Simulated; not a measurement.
# Timings for Mg3CdSe4: PBE and r²SCAN

The system is a crystal of composition Mg3CdSe4. A run at the r²SCAN level (8 atoms, 6×6×6 k mesh) finished in 44 s, on 1 thread of an Intel Xeon Platinum 8559C (Emerald Rapids). Every run below took under five minutes.

Cell: 8 atoms, space group I-42m, edges of 7.400 Å, angles of 131.8°, 131.8° and 70.5°, 27.59 Å³ per atom. Single points with forces and stress, computed with an electronic-structure code. Settings: a 6×6×6 k mesh; no spin polarisation. Hardware for each run: 1 thread of an Intel Xeon Platinum 8559C (Emerald Rapids).

| Method | Basis | Gap (eV) | Pressure (GPa) | Largest force (eV/Å) | Wall time | Notes |
| --- | --- | --- | --- | --- | --- | --- |
| PBE | PAW, 420 eV | 1.97 | 0.0 | 0.001 | 3.6 min | also bands on a path, DOS, Bader charges, populations and fields on a grid |
| r²SCAN | PAW, 500 eV | 2.56 | −1.2 | 0.025 | 44 s |  |

No ratio is drawn from the two times, since the runs differ in settings.

The r²SCAN run was launched with `dft run input.yaml --threads 1 --pin off --max-ram 2560MiB --backend cpu --events-out ev --progress --plain --runs-dir out`.

Times are wall-clock times, each measured once on a shared host, where other jobs can slow it. The program was a development build of December 2026, and later builds may differ in speed. Gaps are read on the k mesh, which can miss the band edges. The results hold for the settings shown, and need not be converged.
